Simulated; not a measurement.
ScAg4 at 2 levels of theory: results, times and hardware

The system is a crystal of composition ScAg4. A run at the r²SCAN level (5 atoms, 12×12×12 k mesh) needed 71 s, on 1 thread of an Intel Xeon Platinum 8488C (Sapphire Rapids). Every run below took under five minutes.

Starting cell: 5 atoms, space group R-3m, edges of 12.115 Å, angles of 14°, 18.03 Å³ per atom. Relaxation of cell and atoms, run with an electronic-structure code. Settings: plane waves to 420 eV with PAW; a 6×6×6 k mesh; no spin polarisation. PBE took 35 s on 1 thread of an Intel Xeon Platinum 8488C (Sapphire Rapids). Result: relaxed volume 18.96 Å³/atom, no gap.

Another cell: 5 atoms, space group R-3m, edges of 11.948 Å, angles of 14.6°, 18.94 Å³ per atom. Single point with forces and stress, run with an electronic-structure code. Settings: plane waves to 500 eV with PAW; a 12×12×12 k mesh; no spin polarisation. r²SCAN took 71 s on 1 thread of an Intel Xeon Platinum 8488C (Sapphire Rapids). Result: no gap, pressure −2.1 GPa, largest force 0.040 eV/Å.

The r²SCAN run was launched with:
    dft run input.yaml --threads 1 --pin off --max-ram 2560MiB --backend cpu --events-out ev --progress --plain --runs-dir out

Each time is the wall time of a single run on a host shared with other jobs, which makes it rough. The program was a development build of December 2026, and later builds may differ in speed. The results hold for the settings shown, and need not be converged.
